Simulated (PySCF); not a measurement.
What BLYP and ωB97X cost for GdN3H6

GdN3H6 has 10 atoms, and is taken here as neutral and with spin multiplicity 1. A run at the ωB97X level (105 basis functions) finished in 9.7 s in PySCF, on 2 threads of an Intel Xeon Platinum 8375C (Ice Lake), building on an earlier run. Every run below took under a minute.

Neighbour distances: Gd–N 2.20 Å, N–H 1.02 Å. Single points with forces, run with PySCF 2.14.0. Settings: Gd lcecp-1-SVP with ECP53, N def2-SVP, H def2-SVP (105 functions); density fitting; 7 f electrons in the core, outside the multiplicity; started from an earlier run. Each run used 2 threads of an Intel Xeon Platinum 8375C (Ice Lake).

Method  Energy (hartree)  HOMO–LUMO gap (eV)  Dipole (D)  Wall time
BLYP    −203.64112        2.76                0.35        8.4 s
BP86    −203.79977        2.99                0.36        8.0 s
TPSS    −203.75891        3.19                0.36        12 s
ωB97X   −203.68741        8.94                0.42        9.7 s

No ratio to BLYP is drawn for TPSS or ωB97X, because of a start from an earlier run.

The ωB97X run was launched with:
    OMP_NUM_THREADS=2 python run.py

Each time is the wall time of a single run on a shared host, where other jobs can slow it. The results hold for the settings shown, and need not be converged.
